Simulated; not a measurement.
# C5H6F4: results and run times by method

C5H6F4 (SMILES FC(F)(F)C1(F)CCC1) has 15 atoms, and is taken here as neutral and with spin multiplicity 1. A run at the CCSD(T)/def2-SVP level (156 basis functions) needed 3.0 min, on 2 threads of an Intel Xeon at 2.5 GHz (Skylake/Cascade Lake). Every run below took under five minutes.

Neighbour distances: C–F 1.34 to 1.38 Å, C–C 1.53 to 1.55 Å, C–H 1.10 Å. Single points, run with an electronic-structure code. Hardware for each run: 2 threads of an Intel Xeon at 2.5 GHz (Skylake/Cascade Lake).
- MP2 (def2-TZVPP, 363 functions; 9 frozen orbitals): 44 s; energy −592.63689 hartree, correlation energy −1.81341 hartree
- CCSD(T) (def2-SVP, 156 functions; 9 frozen orbitals): 3.0 min; energy −591.61308 hartree, correlation energy −1.50062 hartree

No ratio is drawn from the two times, since the runs differ in settings.

Another geometry was used too. Neighbour distances: C–F 1.34 to 1.37 Å, C–C 1.53 to 1.54 Å, C–H 1.09 Å. Single point, computed with an electronic-structure code. Settings: def2-SVP (156 functions); no search from other starts. r²SCAN-D4 took 7.5 s on 2 threads of an Intel Xeon at 2.5 GHz (Skylake/Cascade Lake). Result: energy −592.77487 hartree, HOMO–LUMO gap 8.76 eV.

The CCSD(T)/def2-SVP run was launched with `dft run input.yaml --threads 2 --pin off --max-ram 5220MiB --events-out events.jsonl --progress --plain --runs-dir runs`.

Each time is the wall time of a single run on a host shared with other jobs, which makes it rough. The program was a development build of December 2026, and later builds may differ in speed. Unless noted, its times include a search for a lower state from other starts. The results hold for the settings shown, and need not be converged.
